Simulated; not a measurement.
# The cost of calculations on CHBClI

CHBClI (SMILES ClB=CI) has 5 atoms, and is taken here as neutral and with spin multiplicity 1. A run at the CCSD(T)/def2-TZVPP level (168 basis functions) needed 62 s, on 2 threads of an Arm Neoverse V1. Every run below took under five minutes.

Neighbour distances: C–I 2.10 Å, B–Cl 1.67 Å, B–C 1.38 Å, C–H 1.08 Å. Single points, run with an electronic-structure code. Settings: def2-TZVPP (168 functions); core potential. Hardware for each run: 2 threads of an Arm Neoverse V1.

| Method | Energy (hartree) | Correlation energy (hartree) | HOMO–LUMO gap (eV) | Wall time | Notes |
| --- | --- | --- | --- | --- | --- |
| PBE-D4 | −821.19318 | – | – | 1.9 s |  |
| r²SCAN-D4 | −821.52316 | – | – | 4.2 s |  |
| B3LYP-D4 | −821.59985 | – | – | 2.6 s |  |
| PBE0-D4 | −821.25965 | – | 4.15 | 2.7 s |  |
| ωB97M-V | −821.41181 | – | – | 9.0 s |  |
| CCSD(T) | −820.26262 | −0.96117 | – | 62 s | 11 frozen orbitals |

On like hardware and at like settings, r²SCAN-D4 took about 2.1 times as long as PBE-D4, ωB97M-V about 4.6 times and CCSD(T) about 32 times.

The CCSD(T) run was launched with `dft run in.yaml --threads 2 --pin off --events-out ev --progress --plain --max-ram 4352MiB`.

Each time is the wall time of a single run on a host shared with other jobs, which makes it rough. The times of the program are those of a development build of December 2026. Unless noted, its times include a search for a lower state from other starts. Results belong to these settings; their convergence is not shown here.
